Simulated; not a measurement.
# C3H5BrFLi: results and run times by method

C3H5BrFLi has 11 atoms, and is taken here as neutral and with spin multiplicity 1. A run at the r²SCAN-D4/def2-SVP level (122 basis functions) needed 2.5 s, on 2 threads of an Arm Neoverse V1.

Neighbour distances include: Li–Br 2.27 Å, C–C 1.21 to 1.43 Å, Li–F 1.79 Å, F–H 1.04 Å. No bond of normal length joins C3H4 and LiHBrF, which come within 1.51 Å. Single points, run with an electronic-structure code. Each one ran with 2 threads of an Arm Neoverse V1.

| Method | Basis | Energy (hartree) | Wall time | Notes |
| --- | --- | --- | --- | --- |
| r²SCAN-D4 | def2-SVP (122 functions) | −2798.26840 | 2.5 s | no search from other starts |
| HF | STO-3G (48 functions) | −2765.15900 | 0.28 s |  |

No ratio is drawn from the two times, since the runs differ in settings.

The r²SCAN-D4/def2-SVP run was launched with `dft run input.yaml --threads 2 --pin off --max-ram 4350MiB --events-out events.jsonl --progress --plain --runs-dir runs`.

Each time is the wall time of a single run on a shared host, where other jobs can slow it. The times of the program are those of a development build of December 2026. Unless noted, its times include a search for a lower state from other starts. Results belong to these settings; their convergence is not shown here.
